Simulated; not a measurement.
# The cost of calculations on B6As6

B6As6 has 12 atoms, and is taken here with a charge of −1 and with spin multiplicity 2. A run at the PBE0-D4/def2-TZVP level (474 basis functions) needed 17 s, on one NVIDIA H100 GPU and 2 threads of an AMD EPYC 7R13 (Zen 3). Every run below took under a minute.

Neighbour distances: As–As 2.47 to 2.48 Å, B–As 2.01 to 2.34 Å, B–B 1.75 to 2.05 Å. Single points, run with an electronic-structure code. Settings: def2-TZVP (474 functions); unrestricted; no search from other starts; density fitting. Each one ran with one NVIDIA H100 GPU and 2 threads of an AMD EPYC 7R13 (Zen 3).

| Method | Energy (hartree) | Wall time | Notes |
| --- | --- | --- | --- |
| LDA | −13543.28775 | 7.0 s | started from an earlier run |
| PBE-D4 | −13562.36252 | 11 s | started from an earlier run |
| PBE0-D4 | −13562.75158 | 17 s |  |

No ratio to PBE-D4 is drawn for PBE0-D4, since the runs differ in settings. The highest filled level lies above zero in at least one run, where the extra charge is then held only by the finite basis.

The PBE0-D4 run was launched with `dft run in.yaml --threads 2 --pin off --events-out ev --progress --plain --max-ram 32768MiB --backend cuda --devices 0, --max-vram 18GiB`.

Each time is the wall time of a single run on a shared host, where other jobs can slow it. Other jobs may have used the GPU too. The program was a development build of December 2026, and later builds may differ in speed. Results belong to these settings; their convergence is not shown here.
